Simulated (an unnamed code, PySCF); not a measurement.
# Timings for C4H8B2FN: r²SCAN, CCSD(T) and more

C4H8B2FN (SMILES BNBC1=CC(F)C1) has 16 atoms, and is taken here as neutral and with spin multiplicity 1. A run at the CCSD(T)/def2-SVP level (152 basis functions) took 47 s in the unnamed code, on 4 threads of an Arm Neoverse V1.

Neighbour distances include: C–F 1.38 Å, C–C 1.37 to 1.56 Å, B–N 1.42 to 1.44 Å, B–C 1.55 Å. Single points, run with the unnamed code. Each run used 4 threads of an Arm Neoverse V1.
- MP2 (def2-TZVPP, 360 functions; 8 frozen orbitals): 12 s; energy −360.82941 hartree, correlation energy −1.29272 hartree
- CCSD(T) (def2-SVP, 152 functions; 8 frozen orbitals): 47 s; energy −360.27145 hartree, correlation energy −1.14562 hartree

No cost ratio is given, since the runs differ in settings.

Another geometry was used too. Neighbour distances include: C–F 1.38 Å, B–N 1.41 Å, C–C 1.35 to 1.55 Å, B–C 1.55 Å. NMR calculation with field gradients and fields on a grid, run with PySCF 2.14.0 (with in-house routines). Settings: pcSseg-1 (176 functions); density fitting; PBE0. Result: mean C shielding 72.6 ppm, mean H shielding 26.32 ppm, HOMO–LUMO gap 5.86 eV.

Another geometry was used too. Neighbour distances include: C–F 1.38 Å, C–C 1.35 to 1.55 Å, B–N 1.41 Å, B–C 1.55 Å. Single point, run with the unnamed code. Settings: def2-SVP (152 functions); no search from other starts. r²SCAN-D4 took 2.1 s on 4 threads of an Arm Neoverse V1. Result: energy −361.05671 hartree.

The CCSD(T)/def2-SVP run was launched with `dft run input.yaml --threads 4 --pin off --max-ram 7830MiB --events-out events.jsonl --progress --plain --runs-dir runs`.

Times are wall-clock times, each measured once on a shared host, where other jobs can slow it. The times of the unnamed code are those of a development build of December 2026. Unless noted, its times include a search for a lower state from other starts. The results hold for the settings shown, and need not be converged.
